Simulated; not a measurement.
# Timings for C6H12N2Pt: PBE, PBE0 and more

C6H12N2Pt has 21 atoms, and is taken here with a charge of +1 and with spin multiplicity 2. A run at the PBE0-D4/def2-TZVP level (360 basis functions) took 27 s, on 4 threads of an Arm Neoverse V2. Every run below took under a minute.

Neighbour distances: Pt–C 1.93 to 2.14 Å, C–N 1.17 to 1.40 Å, C–H 1.10 Å. Single points, computed with an electronic-structure code. Settings: def2-TZVP (360 functions); unrestricted; no search from other starts; core potential. Each one ran with 4 threads of an Arm Neoverse V2.
- PBE-D4 (started from an earlier run): 11 s; energy −464.18449 hartree
- r²SCAN-D4 (started from an earlier run): 21 s; energy −464.42364 hartree
- PBE0-D4: 27 s; energy −464.14641 hartree

No ratio to PBE-D4 is drawn for r²SCAN-D4 or PBE0-D4, because of different settings or a start from an earlier run.

The PBE0-D4 run was launched with `dft run in.yaml --threads 4 --pin off --events-out ev --progress --plain --max-ram 8704MiB`.

Times are wall-clock times, each measured once on a shared host, where other jobs can slow it. The times of the program are those of a development build of December 2026. The results hold for the settings shown, and need not be converged.
